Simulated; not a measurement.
# Al2H6O6: results and run times by method

Al2H6O6 has 14 atoms, and is taken here as neutral and with spin multiplicity 1. A run at the CCSD(T)/def2-SVP level (134 basis functions) took 24 s, on 8 threads of an Arm Neoverse V2.

Neighbour distances: Al–Al 2.82 Å, Al–O 1.71 to 1.85 Å, O–H 0.96 Å. Single points, run with an electronic-structure code. Each one ran with 8 threads of an Arm Neoverse V2.

| Method | Basis | Energy (hartree) | Wall time | Notes |
| --- | --- | --- | --- | --- |
| LDA | def2-TZVPP | −935.16143 | 2.0 s | also forces |
| PBE-D4 | def2-TZVPP | −939.74271 | 3.0 s | also forces |
| B97M-V | def2-TZVPP | −940.23426 | 11 s | also forces |
| r²SCAN-D4 | def2-TZVPP | −940.23412 | 5.8 s | also forces |
| B3LYP-D4 | def2-TZVPP | −940.56077 | 6.2 s | also forces |
| PBE0-D4 | def2-TZVPP | −939.78855 | 6.4 s | also forces |
| ωB97M-V | def2-TZVPP | −940.34265 | 13 s | also forces |
| PBE-QIDH | def2-TZVPP | −939.56156 | 8.7 s |  |
| MP2 | def2-TZVPP | −938.80923 | 6.1 s |  |
| CCSD(T) | def2-SVP (134 functions) | −937.75392 | 24 s |  |

On like hardware and at like settings, r²SCAN-D4/def2-TZVPP took about 1.9 times as long as PBE-D4/def2-TZVPP, and ωB97M-V/def2-TZVPP about 4.4 times. No ratio to PBE-D4/def2-TZVPP is drawn for PBE-QIDH/def2-TZVPP, MP2/def2-TZVPP or CCSD(T)/def2-SVP, since the runs differ in settings.

The CCSD(T)/def2-SVP run was launched with `dft run input.yaml --threads 8 --pin off --max-ram 18432MiB --backend cpu --events-out ev --progress --plain --runs-dir out`.

Each time is the wall time of a single run on a shared host, where other jobs can slow it. The times of the program are those of a development build of December 2026. Unless noted, its times include a search for a lower state from other starts. Results belong to these settings; their convergence is not shown here.
